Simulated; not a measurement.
# How long does MP2 take for Ga2N2H6F2?

Ga2N2H6F2 has 12 atoms, and is taken here as neutral and with spin multiplicity 3, which need not be its ground state. A run at the MP2/def2-SVP level (150 basis functions) needed 15 s, on 8 threads of an Intel Xeon 6975P-C (Granite Rapids). Every run below took under five minutes.

Neighbour distances include: Ga–Ga 2.90 Å, Ga–F 1.77 Å, Ga–N 2.00 Å, Ga–H 1.55 Å. Single point, computed with an electronic-structure code. Settings: def2-SVPD (210 functions); unrestricted. PBE0 took 92 s on 2 threads of an Arm Neoverse V1. Result: energy −4160.93065 hartree.

Neighbour distances include: Ga–Ga 2.90 Å, Ga–F 1.77 Å, Ga–N 2.00 Å, Ga–H 1.55 Å. Single point, computed with an electronic-structure code. Settings: def2-SVP (150 functions); unrestricted. MP2 (22 frozen orbitals) took 15 s on 8 threads of an Intel Xeon 6975P-C (Granite Rapids). Result: energy −4158.09068 hartree, correlation energy −1.14325 hartree.

The MP2/def2-SVP run was launched with `dft run in.yaml --threads 8 --pin off --events-out ev --progress --plain --max-ram 20889MiB`.

Each time is the wall time of a single run on a shared host, where other jobs can slow it. The times of the program are those of a development build of December 2026. Unless noted, its times include a search for a lower state from other starts. Results belong to these settings; their convergence is not shown here.
